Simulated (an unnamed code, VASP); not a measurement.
# Ta at 4 levels of theory: results, times and hardware

The system is a crystal of composition Ta. A run at the HSE06 level (1 atom, 8×8×8 k mesh) finished in 5.0 s in the unnamed code, on 4 threads of an Intel Xeon 6975P-C (Granite Rapids).

Cell: 1 atom, space group Fm-3m, edges of 2.953 Å, angles of 60°, 18.20 Å³ per atom. Single points with forces and stress, computed with the unnamed code. Settings: no spin polarisation.

| Method | Basis | k mesh | Gap (eV) | Pressure (GPa) | Wall time | Hardware |
| --- | --- | --- | --- | --- | --- | --- |
| PBEsol | PAW (an earlier set), 420 eV | 6×6×6 | none | 0.4 | 0.39 s | 2 threads, Intel Xeon at 2.3 GHz |
| r²SCAN | PAW, 500 eV | 18×18×18 | none | 4.8 | 8.3 s | 2 threads, Intel Xeon at 2.5 GHz (Skylake/Cascade Lake) |
| HSE06 | PAW (an earlier set), 420 eV | 8×8×8 | none | 7.2 | 5.0 s | 4 threads, Intel Xeon 6975P-C (Granite Rapids) |

No ratio to PBEsol is drawn for r²SCAN or HSE06, since the runs differ in hardware and settings.

Starting cell: 1 atom, space group Fm-3m, edges of 2.942 Å, angles of 60°, 18.00 Å³ per atom. Relaxations of cell and atoms, computed with VASP 6.6.1. Settings: plane waves to 600 eV with PAW (Ta_pv); an 18×18×18 k mesh; no spin polarisation.

| Method | Relaxed volume (Å³/atom) | Gap (eV) | Hardware |
| --- | --- | --- | --- |
| PBE | 18.83 | none | 1 MPI rank, Intel Xeon 6975P-C (Granite Rapids) |
| r²SCAN | 18.67 | none | 1 MPI rank, Intel Xeon Platinum 8488C (Sapphire Rapids) |

The cell relaxes to 18.67 Å³ per atom with r²SCAN, against 18.83 with PBE.

The HSE06 run was launched with `dft run input.yaml --threads 4 --pin off --max-ram 10240MiB --backend cpu --events-out ev --progress --plain --runs-dir out`.

Times are wall-clock times, each measured once on a host shared with other jobs, which makes it rough. The times of the unnamed code are those of a development build of December 2026. Results belong to these settings; their convergence is not shown here.
